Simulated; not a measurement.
# Sn9H15: results and run times by method

Sn9H15 has 24 atoms, and is taken here as neutral and with spin multiplicity 2. A run at the RPA@PBE/def2-TZVP level (540 basis functions) needed 22 s, on one NVIDIA H100 GPU and 2 threads of an AMD EPYC 7R13 (Zen 3), building on an earlier run.

Neighbour distances: Sn–Sn 2.81 to 2.84 Å, Sn–H 1.73 to 1.75 Å. Single points, computed with an electronic-structure code. Settings: unrestricted; no search from other starts. Each run used one NVIDIA H100 GPU and 2 threads of an AMD EPYC 7R13 (Zen 3).

| Method | Basis | Energy (hartree) | Correlation energy (hartree) | Dipole (D) | Wall time | Notes |
| --- | --- | --- | --- | --- | --- | --- |
| PBE-D4 | def2-TZVP (540 functions) | −1937.81692 | – | – | 8.6 s | density fitting; core potential; started from an earlier run |
| revPBE-D4 | def2-TZVP (540 functions) | −1938.30663 | – | – | 6.5 s | density fitting; core potential; started from an earlier run |
| B97M-V | def2-TZVP (540 functions) | −1937.83833 | – | – | 14 s | density fitting; core potential; started from an earlier run |
| r²SCAN-D4 | def2-TZVP (540 functions) | −1938.56941 | – | 0.27 | 11 s | density fitting; core potential; started from an earlier run; also forces |
| HF | STO-3G (258 functions) | −53678.88282 | – | – | 7.0 s |  |
| PBE0-D4 | def2-TZVP (540 functions) | −1937.91986 | – | 0.34 | 12 s | density fitting; core potential; started from an earlier run; also forces |
| ωB97X-V | def2-TZVP (540 functions) | −1937.66413 | – | – | 13 s | density fitting; core potential; started from an earlier run |
| MP2 | def2-TZVP (540 functions) | −1931.88307 | −2.89949 | – | 13 s | 36 frozen orbitals; core potential; started from an earlier run |
| RPA@PBE | def2-TZVP (540 functions) | −1932.96798 | −4.17861 | – | 22 s | 36 frozen orbitals; core potential; started from an earlier run |

No ratio to PBE-D4/def2-TZVP is drawn for the higher levels, because of different settings or a start from an earlier run.

Another geometry was used too. Neighbour distances: Sn–Sn 2.45 to 2.86 Å, Sn–H 1.19 to 2.06 Å. No bond of normal length joins Sn9H14 and H, which come within 2.16 Å. The geometry need not be a minimum. Single point with forces, computed with an electronic-structure code. Settings: def2-SVP (309 functions); unrestricted; no search from other starts; core potential. PBE0-DH (36 frozen orbitals) took 69 s on one NVIDIA H100 GPU and 2 threads of an AMD EPYC 7R13 (Zen 3). Result: energy −1936.58576 hartree.

The RPA@PBE/def2-TZVP run was launched with `dft run in.yaml --threads 2 --pin off --events-out ev --progress --plain --max-ram 32768MiB --backend cuda --devices 0, --max-vram 18GiB`.

Each time is the wall time of a single run on a shared host, where other jobs can slow it. Other jobs may have used the GPU too. The program was a development build of December 2026, and later builds may differ in speed. The results hold for the settings shown, and need not be converged.
